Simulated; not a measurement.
Timings for CH6FGeNS: PBE, CCSD(T) and more

CH6FGeNS (SMILES C[S][GeH]([NH2])[F]) has 11 atoms, and is taken here as neutral and with spin multiplicity 1. A run at the CCSD(T)/def2-TZVPP level (267 basis functions) took 3.5 s, on one NVIDIA H100 GPU and 2 threads of an AMD EPYC 7R13 (Zen 3). Every run below took under a minute.

Neighbour distances include: Ge–S 2.19 Å, Ge–F 1.74 Å, Ge–N 1.82 Å, C–S 1.82 Å. Single points, run with an electronic-structure code.

Method     Basis                       Energy (hartree)  Correlation energy (hartree)  HOMO–LUMO gap (eV)  Dipole (D)  Wall time  Hardware                                            Notes
PBE-D4     def2-TZVPP (267 functions)  −2670.99056       –                             5.06                2.37        5.0 s      2 threads, AMD EPYC 7R13 (Zen 3)                    also forces
r²SCAN-D4  def2-TZVPP (267 functions)  −2671.56014       –                             5.68                2.43        8.5 s      2 threads, AMD EPYC 7R13 (Zen 3)                    also forces
B3LYP-D4   def2-TZVPP (267 functions)  −2671.77054       –                             6.70                2.43        11 s       2 threads, AMD EPYC 7R13 (Zen 3)                    also forces
PBE0-D4    def2-TZVPP (267 functions)  −2671.08728       –                             7.25                –           7.5 s      2 threads, AMD EPYC 7R13 (Zen 3)
ωB97M-V    def2-TZVPP (267 functions)  −2671.47917       –                             11.20               2.42        22 s       2 threads, AMD EPYC 7R13 (Zen 3)                    also forces
B2PLYP     def2-TZVPP (267 functions)  −2671.05989       –                             –                   –           13 s       2 threads, AMD EPYC 7R13 (Zen 3)                    17 frozen orbitals
MP2        def2-QZVPP (510 functions)  −2669.79659       −1.40298                      –                   –           3.6 s      1 × NVIDIA H100 + 2 threads, AMD EPYC 7R13 (Zen 3)  17 frozen orbitals
CCSD(T)    def2-TZVPP (267 functions)  −2669.47955       −1.14871                      –                   –           3.5 s      1 × NVIDIA H100 + 2 threads, AMD EPYC 7R13 (Zen 3)  17 frozen orbitals

No ratio to PBE-D4/def2-TZVPP is drawn for the higher levels, because of different hardware or settings or possibly different loads on the hosts.

Neighbour distances at the start include: Ge–S 2.21 Å, Ge–F 1.76 Å, Ge–N 1.84 Å, C–S 1.84 Å. Geometry optimisation, computed with an electronic-structure code. Settings: def2-TZVP (214 functions). PBE0-D4 took 27 s on one NVIDIA H100 GPU and 2 threads of an AMD EPYC 7R13 (Zen 3). Result: energy −2671.08419 hartree, dipole 2.46 D.

The CCSD(T)/def2-TZVPP run was launched with:
    dft run in.yaml --threads 2 --pin off --events-out ev --progress --plain --max-ram 22528MiB --backend cuda --devices 0, --max-vram 18GiB

Each time is the wall time of a single run on a shared host, where other jobs can slow it. Other jobs may have used the GPU too. The program was a development build of December 2026, and later builds may differ in speed. Unless noted, its times include a search for a lower state from other starts. Results belong to these settings; their convergence is not shown here.
